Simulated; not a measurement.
# The cost of calculations on CH4BClSi

CH4BClSi has 8 atoms, and is taken here as neutral and with spin multiplicity 1. A run at the CCSD(T)/def2-TZVPP level (202 basis functions) took 67 s, on 2 threads of an Arm Neoverse V2.

Neighbour distances include: Si–Cl 2.13 Å, Si–C 1.86 Å, B–Si 2.10 Å, Si–H 1.49 Å. Single points, run with an electronic-structure code. Settings: def2-TZVPP (202 functions). Hardware for each run: 2 threads of an Arm Neoverse V2.

| Method | Energy (hartree) | Correlation energy (hartree) | HOMO–LUMO gap (eV) | Wall time | Notes |
| --- | --- | --- | --- | --- | --- |
| PBE-D4 | −814.57031 | – | – | 2.5 s |  |
| r²SCAN-D4 | −814.89945 | – | – | 5.5 s |  |
| B3LYP-D4 | −815.05360 | – | – | 3.1 s |  |
| PBE0-D4 | −814.64526 | – | 3.43 | 3.5 s |  |
| ωB97M-V | −814.92152 | – | – | 12 s |  |
| CCSD(T) | −813.90967 | −0.64770 | – | 67 s | 12 frozen orbitals |

At the same numerical settings on the same kind of machine, r²SCAN-D4 took about 2.2 times as long as PBE-D4, ωB97M-V about 4.6 times and CCSD(T) about 27 times.

The CCSD(T) run was launched with `dft run in.yaml --threads 2 --pin off --events-out ev --progress --plain --max-ram 4352MiB`.

Each time is the wall time of a single run on a shared host, where other jobs can slow it. The program was a development build of December 2026, and later builds may differ in speed. Unless noted, its times include a search for a lower state from other starts. Results belong to these settings; their convergence is not shown here.
